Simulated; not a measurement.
# What r²SCAN and CCSD(T) cost for CH4ClF2MoNO

CH4ClF2MoNO has 11 atoms, and is taken here as neutral and with spin multiplicity 1. A run at the CCSD(T)/def2-SVP level (139 basis functions) finished in 2.0 min, on 2 threads of an Arm Neoverse V1. Every run below took under five minutes.

Neighbour distances include: Mo–Cl 2.35 Å, Mo–F 1.85 to 1.86 Å, Mo–O 1.84 Å, Mo–N 1.91 Å. Single points, run with an electronic-structure code. Settings: core potential. Each one ran with 2 threads of an Arm Neoverse V1.
- MP2 (def2-TZVPP, 309 functions; 10 frozen orbitals): 32 s; energy −897.51525 hartree, correlation energy −1.92330 hartree
- CCSD(T) (def2-SVP, 139 functions; 10 frozen orbitals): 2.0 min; energy −896.43722 hartree, correlation energy −1.49850 hartree

No cost ratio is given, since the runs differ in settings.

Another geometry was used too. Neighbour distances include: Mo–Cl 2.19 Å, Mo–F 1.82 to 1.88 Å, Mo–O 1.75 Å, Mo–N 1.85 Å. Single point, run with an electronic-structure code. Settings: def2-SVP (139 functions); no search from other starts; core potential. r²SCAN-D4 took 4.5 s on 2 threads of an Arm Neoverse V1. Result: energy −898.06013 hartree, HOMO–LUMO gap 2.38 eV.

The CCSD(T)/def2-SVP run was launched with `dft run input.yaml --threads 2 --pin off --max-ram 6090MiB --events-out events.jsonl --progress --plain --runs-dir runs`.

Each time is the wall time of a single run on a shared host, where other jobs can slow it. The program was a development build of December 2026, and later builds may differ in speed. Unless noted, its times include a search for a lower state from other starts. The results hold for the settings shown, and need not be converged.
